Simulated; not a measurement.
CH7BGeOSi at 8 levels of theory: results, times and hardware

CH7BGeOSi (SMILES CB1O[SiH]1[GeH3]) has 12 atoms, and is taken here as neutral and with spin multiplicity 1. A run at the CCSD(T)/def2-TZVPP level (281 basis functions) needed 5.1 min, on 4 threads of an Arm Neoverse V2. Every run below took under ten minutes.

Neighbour distances include: Ge–Si 2.37 Å, Si–O 1.76 Å, B–Si 1.92 Å, B–O 1.34 Å. Single points, computed with an electronic-structure code. Each run used 4 threads of an Arm Neoverse V2.

Method     Basis                       Energy (hartree)  Correlation energy (hartree)  HOMO–LUMO gap (eV)  Dipole (D)  Wall time  Notes
PBE-D4     def2-TZVPP (281 functions)  −2508.35165       –                             3.91                1.14        2.9 s      also forces
r²SCAN-D4  def2-TZVPP (281 functions)  −2508.87914       –                             4.31                1.20        6.0 s      also forces
B3LYP-D4   def2-TZVPP (281 functions)  −2509.08205       –                             5.42                1.23        6.5 s      also forces
PBE0-D4    def2-TZVPP (281 functions)  −2508.44611       –                             5.79                –           4.0 s
ωB97X-V    def2-TZVPP (281 functions)  −2508.71034       –                             10.03               –           9.5 s
B2PLYP     def2-TZVPP (281 functions)  −2508.38354       –                             –                   –           7.0 s      17 frozen orbitals
MP2        def2-QZVPP (540 functions)  −2507.14046       −1.19477                      –                   –           28 s       17 frozen orbitals
CCSD(T)    def2-TZVPP (281 functions)  −2506.85585       −0.96772                      –                   –           5.1 min    17 frozen orbitals

On like hardware and at like settings, r²SCAN-D4/def2-TZVPP took about 2.1 times as long as PBE-D4/def2-TZVPP, and B3LYP-D4/def2-TZVPP about 2.3 times. No ratio to PBE-D4/def2-TZVPP is drawn for the other higher levels, since the runs differ in settings.

The CCSD(T)/def2-TZVPP run was launched with:
    dft run in.yaml --threads 4 --pin off --events-out ev --progress --plain --max-ram 10444MiB

Times are wall-clock times, each measured once on a shared host, where other jobs can slow it. The times of the program are those of a development build of December 2026. Unless noted, its times include a search for a lower state from other starts. Results belong to these settings; their convergence is not shown here.
